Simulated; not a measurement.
# How long does HSE06 take for CaZn31S32?

The system is a supercell of composition CaZn31S32 with a charge of +1 per cell. A run at the HSE06 level (64 atoms, 1×1×1 shifted k mesh) finished in 50 s, on one NVIDIA GB200 GPU and 8 threads of an Arm Neoverse V2. Every run below took under a minute.

Cell: 64 atoms, edges of 10.713 Å, angles of 90°, 19.21 Å³ per atom. Single point with forces, populations and analysis of states, computed with an electronic-structure code. Settings: plane waves to 420 eV with PAW; a 1×1×1 shifted k mesh; spin-polarised; symmetry off. HSE06 took 50 s on one NVIDIA GB200 GPU and 8 threads of an Arm Neoverse V2. Result: largest force 0.114 eV/Å.

At one k point in this cell, the results of HSE06 may be off.

Starting cell: 64 atoms, edges of 10.713 Å, angles of 90°, 19.21 Å³ per atom. Its atoms' positions may differ from those above. Relaxation of the atoms, computed with an electronic-structure code. Further output: populations. Settings: plane waves to 420 eV with PAW; a 1×1×1 shifted k mesh; spin-polarised; symmetry off. PBEsol took 5.3 s on one NVIDIA GB200 GPU and 8 threads of an Arm Neoverse V2. Result: no gap, net moment 0.54 μB.

The HSE06 run was launched with `dft run in.yaml --threads 8 --pin off --max-ram 118750MiB --runs-dir r --events-out ev --progress --plain --backend cuda --devices 0, --max-vram 170GiB`.

Each time is the wall time of a single run on a host shared with other jobs, which makes it rough. Other jobs may have used the GPU too. The program was a development build of December 2026, and later builds may differ in speed. With spin, its times can include a search for a lower state. The 1×1×1 mesh is coarse, and a denser one would cost more. Some runs may not have reached the lowest state. The results hold for the settings shown, and need not be converged.
